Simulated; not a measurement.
# What PBE and PBE0 cost for Na2Li

Na2Li has 3 atoms, and is taken here with a charge of +1 and with spin multiplicity 3, which need not be its ground state. A run at the PBE0/def2-TZVP level (78 basis functions) needed 1.1 s, on 4 threads of an Arm Neoverse V1. Every run below took under ten seconds.

Neighbour distances: Na–Na 3.31 Å, Na–Li 2.99 Å. Single points, run with an electronic-structure code. Settings: def2-TZVP (78 functions); unrestricted; no search from other starts. Each one ran with 4 threads of an Arm Neoverse V1.
- PBE (started from an earlier run): 0.85 s; energy −331.62531 hartree
- r²SCAN (started from an earlier run): 2.2 s; energy −331.81779 hartree
- PBE0: 1.1 s; energy −331.66071 hartree

No ratio to PBE is drawn for r²SCAN or PBE0, because of different settings or a start from an earlier run.

The PBE0 run was launched with `dft run in.yaml --threads 4 --pin off --events-out ev --progress --plain --max-ram 3916MiB`.

Each time is the wall time of a single run on a host shared with other jobs, which makes it rough. The program was a development build of December 2026, and later builds may differ in speed. The results hold for the settings shown, and need not be converged.
